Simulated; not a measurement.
# How long does CCSD(T) take for CH4S2Si?

CH4S2Si (SMILES SC1[SiH2]S1) has 8 atoms, and is taken here as neutral and with spin multiplicity 1. A run at the CCSD(T)/def2-TZVPP level (213 basis functions) finished in 74 s, on 2 threads of an Arm Neoverse V1. Every run below took under five minutes.

Neighbour distances include: Si–S 2.08 Å, C–S 1.77 to 1.87 Å, Si–C 1.85 Å, S–H 1.35 Å. Single points, computed with an electronic-structure code. Each one ran with 2 threads of an Arm Neoverse V1.

| Method | Basis | Energy (hartree) | Correlation energy (hartree) | HOMO–LUMO gap (eV) | Dipole (D) | Wall time | Notes |
| --- | --- | --- | --- | --- | --- | --- | --- |
| LDA | def2-TZVPP (213 functions) | −1122.15734 | – | 4.22 | – | 1.6 s |  |
| BLYP-D4 | def2-TZVPP (213 functions) | −1126.41732 | – | 4.26 | – | 2.9 s |  |
| B97M-V | def2-TZVPP (213 functions) | −1126.15722 | – | 4.85 | – | 14 s |  |
| r²SCAN-D4 | def2-TZVPP (213 functions) | −1126.32909 | – | 4.84 | 1.26 | 7.5 s | also forces |
| HSE06-D4 | def2-TZVPP (213 functions) | −1125.96752 | – | 5.55 | – | 4.8 s |  |
| LC-ωPBE | def2-TZVPP (213 functions) | −1126.08130 | – | 11.14 | – | 3.6 s |  |
| PBE0-D4 | def2-TZVPP (213 functions) | −1125.99158 | – | 6.33 | – | 4.4 s |  |
| PBE-QIDH | def2-TZVPP (213 functions) | −1125.72086 | – | – | – | 7.0 s | 16 frozen orbitals |
| MP2 | def2-QZVPP (387 functions) | −1124.95086 | −0.69034 | – | – | 22 s | 16 frozen orbitals |
| RPA@PBE | def2-TZVPP (213 functions) | −1125.26684 | −1.09385 | – | – | 6.0 s | 16 frozen orbitals |
| CCSD(T) | def2-TZVPP (213 functions) | −1124.94854 | −0.72130 | – | – | 74 s | 16 frozen orbitals |

On like hardware and at like settings, PBE-QIDH/def2-TZVPP took about 4.2 times as long as LDA/def2-TZVPP, RPA@PBE/def2-TZVPP about 3.6 times and CCSD(T)/def2-TZVPP about 45 times. No ratio to LDA/def2-TZVPP is drawn for r²SCAN-D4/def2-TZVPP or MP2/def2-QZVPP, since the runs differ in settings.

The CCSD(T)/def2-TZVPP run was launched with `dft run in.yaml --threads 2 --pin off --events-out ev --progress --plain --max-ram 4352MiB`.

Times are wall-clock times, each measured once on a shared host, where other jobs can slow it. The times of the program are those of a development build of December 2026. Unless noted, its times include a search for a lower state from other starts. The results hold for the settings shown, and need not be converged.
